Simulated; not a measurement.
# Ge62N at 2 levels of theory: results, times and hardware

The system is a supercell of composition Ge62N with a charge of +1 per cell. A run at the HSE06 level (63 atoms, 1×1×1 shifted k mesh) finished in 81 s, on one NVIDIA H100 GPU and 4 threads of an AMD EPYC 7R13 (Zen 3). Every run below took under five minutes.

Cell: 63 atoms, edges of 11.351 Å, angles of 90°, 23.22 Å³ per atom. Single point with forces, populations and analysis of states, run with an electronic-structure code. Settings: plane waves to 420 eV with PAW; a 1×1×1 shifted k mesh; no spin polarisation; symmetry off. HSE06 took 81 s on one NVIDIA H100 GPU and 4 threads of an AMD EPYC 7R13 (Zen 3). Result: gap 1.14 eV, largest force 0.144 eV/Å.

At one k point in this cell, the results of HSE06 may be off.

Starting cell: 63 atoms, edges of 11.351 Å, angles of 90°, 23.22 Å³ per atom. Its atoms' positions may differ from those above. Relaxation of the atoms, run with an electronic-structure code. Further output: populations. Settings: plane waves to 420 eV with PAW; a 1×1×1 shifted k mesh; no spin polarisation; symmetry off. PBEsol took 11 s on one NVIDIA H100 GPU and 4 threads of an AMD EPYC 7R13 (Zen 3). Result: gap 0.67 eV.

The HSE06 run was launched with `dft run in.yaml --threads 4 --pin off --max-ram 42750MiB --runs-dir r --events-out ev --progress --plain --backend cuda --devices 0, --max-vram 37GiB`.

Each time is the wall time of a single run on a shared host, where other jobs can slow it. Other jobs may have used the GPU too. The times of the program are those of a development build of December 2026. Gaps lie between the cell's highest filled and lowest empty level on the k mesh. Results belong to these settings; their convergence is not shown here.
